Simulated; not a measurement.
La2O2BrCl: results and run times by method

The system is a crystal of composition La2O2BrCl. A run at the HSE06 level (6 atoms, 4×4×2 k mesh) finished in 31 s, on 4 threads of an AMD EPYC 9R45 (Zen 5). Every run below took under a minute.

Cell: 6 atoms, space group P4mm, edges of 4.129, 4.129 and 7.298 Å, angles of 90°, 20.74 Å³ per atom. Single points with forces, stress and bands on a path, computed with an electronic-structure code. Settings: no spin polarisation. Each run used 4 threads of an AMD EPYC 9R45 (Zen 5).

Method  Basis        k mesh  Gap (eV)  Pressure (GPa)  Largest force (eV/Å)  Wall time
PBE     PAW, 420 eV  6×6×4   3.90      0.9             0.039                 2.4 s
r²SCAN  PAW, 500 eV  6×6×4   4.43      0.0             0.002                 3.3 s
HF      PAW, 420 eV  4×4×2   12.90     6.3             0.180                 34 s
HSE06   PAW, 420 eV  4×4×2   5.49      −0.6            0.249                 31 s
PBE0    PAW, 420 eV  4×4×2   6.23      −0.6            0.230                 27 s

At the same numerical settings on the same kind of machine, PBE0 took about 0.79 times as long as HF. A ratio under one can come from fewer iterations or a quieter host.

Starting cell: 6 atoms, space group P4mm, edges of 4.130, 4.130 and 7.450 Å, angles of 90°, 21.18 Å³ per atom. Relaxations of cell and atoms, run with an electronic-structure code. Settings: a 6×6×4 k mesh; no spin polarisation. Each one ran with 4 threads of an AMD EPYC 9R45 (Zen 5).

Method  Basis        Relaxed volume (Å³/atom)  Gap (eV)  Wall time
PBEsol  PAW, 420 eV  19.86                     3.75      9.3 s
r²SCAN  PAW, 500 eV  20.74                     4.43      19 s

No ratio is drawn from the two times, since the runs differ in settings.

The HSE06 run was launched with:
    dft run input.yaml --threads 4 --pin off --max-ram 5529MiB --backend cpu --events-out ev --progress --plain --runs-dir out

Times are wall-clock times, each measured once on a shared host, where other jobs can slow it. The program was a development build of December 2026, and later builds may differ in speed. Gaps are read on the k mesh, which can miss the band edges. The results hold for the settings shown, and need not be converged.
